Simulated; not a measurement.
# How long does B3LYP take for C8H10?

C8H10 (SMILES Cc1ccccc1C) has 18 atoms, and is taken here as neutral and with spin multiplicity 3, which need not be its ground state. A run at the B3LYP-D4/def2-TZVP level (308 basis functions) finished in 63 s, on 4 threads of an Intel Xeon at 2.7 GHz. Every run below took under five minutes.

Neighbour distances: C–C 1.39 to 1.50 Å, C–H 1.08 to 1.09 Å. Single point with forces, computed with an electronic-structure code. Settings: def2-TZVP (308 functions); unrestricted. B3LYP-D4 took 63 s on 4 threads of an Intel Xeon at 2.7 GHz. Result: energy −310.87243 hartree, dipole 0.81 D.

Another geometry was used too. Neighbour distances: C–C 1.38 to 1.50 Å, C–H 1.08 to 1.09 Å. Single point, computed with an electronic-structure code. Settings: def2-SVP (162 functions); unrestricted; no search from other starts. r²SCAN-D4 took 15 s on 2 threads of an Intel Xeon at 2.5 GHz (Skylake/Cascade Lake). Result: energy −310.31622 hartree.

The B3LYP-D4/def2-TZVP run was launched with `dft run input.yaml --threads 4 --pin off --max-ram 11264MiB --backend cpu --events-out ev --progress --plain --runs-dir out`.

Times are wall-clock times, each measured once on a host shared with other jobs, which makes it rough. The program was a development build of December 2026, and later builds may differ in speed. Unless noted, its times include a search for a lower state from other starts. The results hold for the settings shown, and need not be converged.
